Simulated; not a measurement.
# How long does r²SCAN take for CuIn31O47?

The system is a supercell of composition CuIn31O47. A run at the r²SCAN level (79 atoms, 1×1×1 k mesh) needed 4.5 s, on one NVIDIA H100 GPU and 4 threads of an AMD EPYC 7R13 (Zen 3). Every run below took under ten seconds.

Cell: 79 atoms, edges of 10.289 Å, angles of 90°, 13.79 Å³ per atom. Single points with forces, computed with an electronic-structure code. Settings: a 1×1×1 k mesh; no spin polarisation. Hardware for each run: one NVIDIA H100 GPU and 4 threads of an AMD EPYC 7R13 (Zen 3).

| Method | Basis | Gap (eV) | Largest force (eV/Å) | Wall time | Notes |
| --- | --- | --- | --- | --- | --- |
| PBE | PAW (an earlier set), 420 eV | 0.17 | 0.025 | 2.1 s | started from an earlier run |
| r²SCAN | PAW (an earlier set), 500 eV | 0.10 | 0.301 | 4.5 s |  |

No cost ratio is given, since the runs differ in settings.

Each time is the wall time of a single run on a shared host, where other jobs can slow it. Other jobs may have used the GPU too. The program was a development build of December 2026, and later builds may differ in speed. Gaps lie between the cell's highest filled and lowest empty level on the k mesh. The results hold for the settings shown, and need not be converged.
